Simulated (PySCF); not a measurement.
# How long does PBE0 take for C6H12F2GeO?

C6H12F2GeO (SMILES FC(F)OC1C[CH2][GeH2][CH2]C1) has 22 atoms, and is taken here as neutral and with spin multiplicity 1. An NMR calculation at the PBE0/pcSseg-1 level (254 basis functions) finished in 64 s in PySCF, on 1 thread of an Arm Neoverse V2. Every run below took under five minutes.

Neighbour distances include: Ge–C 1.96 Å, C–F 1.33 to 1.36 Å, C–O 1.34 to 1.43 Å, C–C 1.53 Å. NMR calculations, run with PySCF 2.14.0 (with in-house routines). Settings: pcSseg-1 (254 functions); density fitting. Each one ran with 1 thread of an Arm Neoverse V2.

| Method | Mean C shielding (ppm) | Mean H shielding (ppm) | HOMO–LUMO gap (eV) | Wall time | Notes |
| --- | --- | --- | --- | --- | --- |
| KT3 | 132.7 | 28.92 | 6.87 | 72 s |  |
| PBE0 | 136.0 | 28.84 | 8.94 | 64 s | continuum solvent, dichloromethane |

No cost ratio is given, since the runs differ in settings.

Each time is the wall time of a single run on a host shared with other jobs, which makes it rough. The results hold for the settings shown, and need not be converged.
